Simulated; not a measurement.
# How long does r²SCAN take for Rb2Ni?

The system is a crystal of composition Rb2Ni. A run at the r²SCAN level (3 atoms, 6×6×6 k mesh) needed 1.8 min, on 1 thread of an AMD EPYC 7571. Every run below took under five minutes.

Starting cell: 3 atoms, space group P6/mmm, edges of 5.371, 5.371 and 3.404 Å, angles of 90°, 90° and 120°, 28.34 Å³ per atom. Relaxation of cell and atoms, run with an electronic-structure code. Settings: plane waves to 420 eV with PAW; a 12×12×12 k mesh; no spin polarisation. PBEsol took 38 s on 1 thread of an Intel Xeon 6975P-C (Granite Rapids). Result: relaxed volume 33.12 Å³/atom, no gap.

Another cell: 3 atoms, space group P6/mmm, edges of 5.406, 5.406 and 3.423 Å, angles of 90°, 90° and 120°, 28.88 Å³ per atom. Single point with forces, stress and populations, computed with an electronic-structure code. Settings: plane waves to 500 eV with PAW; a 6×6×6 k mesh; spin-polarised. r²SCAN took 1.8 min on 1 thread of an AMD EPYC 7571. Result: no gap, pressure 3.5 GPa, net moment 0.04 μB.

The r²SCAN run was launched with `dft run input.yaml --threads 1 --pin off --max-ram 2560MiB --backend cpu --events-out ev --progress --plain --runs-dir out`.

Each time is the wall time of a single run on a host shared with other jobs, which makes it rough. The times of the program are those of a development build of December 2026. Some runs may not have reached the lowest state. Results belong to these settings; their convergence is not shown here.
